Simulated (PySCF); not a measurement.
Si4H10O2 at 2 levels of theory: results, times and hardware

Si4H10O2 (SMILES O[SiH2][SiH]([SiH3])O[SiH3]) has 16 atoms, and is taken here as neutral and with spin multiplicity 1. A TDDFT calculation at the PBE0/def2-SVPD level (222 basis functions) finished in 32 s in PySCF, on 1 thread of an Arm Neoverse V2. Every run below took under a minute.

Neighbour distances: Si–Si 2.30 to 2.32 Å, Si–O 1.61 to 1.64 Å, Si–H 1.46 to 1.48 Å, O–H 0.95 Å. TDDFT calculations with polarisability, run with PySCF 2.14.0 (with in-house routines). Settings: def2-SVPD (222 functions); density fitting. Each run used 1 thread of an Arm Neoverse V2.

Method  Lowest singlet excitation (eV)  HOMO–LUMO gap (eV)  Wall time  Notes
KT3     4.68                            4.52                38 s       6 singlets and 2 triplets
PBE0    5.18                            6.41                32 s       6 singlets and 2 triplets

No ratio is drawn from the two times, since the runs differ in settings.

Each time is the wall time of a single run on a shared host, where other jobs can slow it. Results belong to these settings; their convergence is not shown here.
